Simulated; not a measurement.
# KF at 2 levels of theory: results, times and hardware

The system is a crystal of composition KF. A run at the r²SCAN level (2 atoms, 6×6×8 k mesh) finished in 4.0 s, on 1 thread of an AMD EPYC 7B13 (Zen 3), building on an earlier run. Every run below took under ten seconds.

Cell: 2 atoms, space group P-6m2, edges of 3.693, 3.693 and 3.362 Å, angles of 90°, 90° and 120°, 19.86 Å³ per atom. Single points with analysis of states, computed with an electronic-structure code. Settings: a 6×6×8 k mesh; no spin polarisation; started from an earlier run. Each one ran with 1 thread of an AMD EPYC 7B13 (Zen 3).

| Method | Basis | Gap (eV) | Wall time |
| --- | --- | --- | --- |
| PBE | PAW, 420 eV | 5.64 | 1.9 s |
| r²SCAN | PAW, 500 eV | 6.32 | 4.0 s |

No cost ratio is given, since the runs differ in settings.

The r²SCAN run was launched with `dft run input.yaml --threads 1 --pin off --max-ram 2560MiB --backend cpu --events-out ev --progress --plain --runs-dir out`.

Each time is the wall time of a single run on a shared host, where other jobs can slow it. The times of the program are those of a development build of December 2026. Gaps are read on the k mesh, which can miss the band edges. Results belong to these settings; their convergence is not shown here.
